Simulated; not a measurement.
# What HF and r²SCAN cost for BSi2H5F

BSi2H5F (SMILES [BH3-][SiH+][SiH+]F) has 9 atoms, and is taken here with a charge of +1 and with spin multiplicity 1. A run at the r²SCAN-D4/def2-SVP level (89 basis functions) finished in 1.9 s, on 1 thread of an Intel Xeon Platinum 8488C (Sapphire Rapids). Every run below took under ten seconds.

Neighbour distances include: Si–Si 2.37 Å, Si–F 1.59 Å, B–Si 1.94 Å, Si–H 1.47 to 1.49 Å. Single points, computed with an electronic-structure code. Hardware for each run: 1 thread of an Intel Xeon Platinum 8488C (Sapphire Rapids).
- r²SCAN-D4 (def2-SVP, 89 functions; no search from other starts): 1.9 s; energy −705.90769 hartree
- HF (STO-3G, 33 functions): 0.18 s; energy −696.22838 hartree

No ratio is drawn from the two times, since the runs differ in settings.

The r²SCAN-D4/def2-SVP run was launched with `dft run input.yaml --threads 1 --pin off --max-ram 2610MiB --events-out events.jsonl --progress --plain --runs-dir runs`.

Each time is the wall time of a single run on a host shared with other jobs, which makes it rough. The program was a development build of December 2026, and later builds may differ in speed. Unless noted, its times include a search for a lower state from other starts. The results hold for the settings shown, and need not be converged.
